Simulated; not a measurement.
# Li4Se: results and run times by method

Li4Se has 5 atoms, and is taken here as neutral and with spin multiplicity 1. A run at the CCSD(T)/def2-TZVPP level (124 basis functions) took 25 s, on 4 threads of an Arm Neoverse N1, building on an earlier run. Every run below took under a minute.

Neighbour distances: Li–Se 2.36 to 2.41 Å, Li–Li 2.88 to 3.10 Å. Single points, run with an electronic-structure code. Settings: no search from other starts; started from an earlier run. Hardware for each run: 4 threads of an Arm Neoverse N1.

| Method | Basis | Energy (hartree) | Correlation energy (hartree) | HOMO–LUMO gap (eV) | Dipole (D) | Wall time | Notes |
| --- | --- | --- | --- | --- | --- | --- | --- |
| PBE-D4 | def2-TZVP (104 functions) | −2431.28100 | – | 0.58 | 0.66 | 1.5 s | also forces |
| r²SCAN-D4 | def2-TZVP (104 functions) | −2431.69898 | – | 0.63 | – | 3.0 s |  |
| PBE0-D4 | def2-TZVP (104 functions) | −2431.37280 | – | 1.38 | – | 1.5 s |  |
| r²SCAN0-D4 | def2-TZVP (104 functions) | −2431.69001 | – | 1.41 | – | 3.3 s |  |
| ωB97M-V | def2-TZVP (104 functions) | −2431.56070 | – | 3.60 | – | 6.0 s |  |
| CCSD(T) | def2-TZVPP (124 functions) | −2430.23267 | −0.49388 | – | – | 25 s | 9 frozen orbitals |

No ratio to PBE-D4/def2-TZVP is drawn for the higher levels, since the runs differ in settings.

The CCSD(T)/def2-TZVPP run was launched with `dft run in.yaml --threads 4 --pin off --events-out ev --progress --plain --max-ram 3916MiB`.

Times are wall-clock times, each measured once on a host shared with other jobs, which makes it rough. The program was a development build of December 2026, and later builds may differ in speed. Results belong to these settings; their convergence is not shown here.
